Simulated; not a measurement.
# How long does CCSD(T) take for GaSiNH5Cl3?

GaSiNH5Cl3 (SMILES Cl[SiH2][NH2+][GaH-]([Cl])[Cl]) has 11 atoms, and is taken here as neutral and with spin multiplicity 1. A run at the CCSD(T)/def2-SVP level (143 basis functions) needed 19 s, on 2 threads of an Intel Xeon 6975P-C (Granite Rapids). Every run below took under a minute.

Neighbour distances include: Ga–Cl 2.18 Å, Ga–N 2.12 Å, Si–Cl 2.06 Å, Si–N 1.79 Å. Single points, computed with an electronic-structure code. Each run used 2 threads of an Intel Xeon 6975P-C (Granite Rapids).

| Method | Basis | Energy (hartree) | Correlation energy (hartree) | Wall time | Notes |
| --- | --- | --- | --- | --- | --- |
| MP2 | def2-TZVPP (317 functions) | −3649.48714 | −1.13887 | 11 s | 30 frozen orbitals |
| CCSD(T) | def2-SVP (143 functions) | −3648.41750 | −0.96273 | 19 s | 30 frozen orbitals |

No ratio is drawn from the two times, since the runs differ in settings.

Another geometry was used too. Neighbour distances include: Ga–Cl 2.09 to 2.11 Å, Ga–N 2.28 Å, Si–Cl 1.99 Å, Si–N 1.78 Å. Single point, run with an electronic-structure code. Settings: def2-SVP (143 functions); no search from other starts. r²SCAN-D4 took 2.4 s on 2 threads of an Intel Xeon 6975P-C (Granite Rapids). Result: energy −3651.94610 hartree, HOMO–LUMO gap 5.84 eV.

The CCSD(T)/def2-SVP run was launched with `dft run input.yaml --threads 2 --pin off --max-ram 6090MiB --events-out events.jsonl --progress --plain --runs-dir runs`.

Times are wall-clock times, each measured once on a host shared with other jobs, which makes it rough. The times of the program are those of a development build of December 2026. Unless noted, its times include a search for a lower state from other starts. Results belong to these settings; their convergence is not shown here.
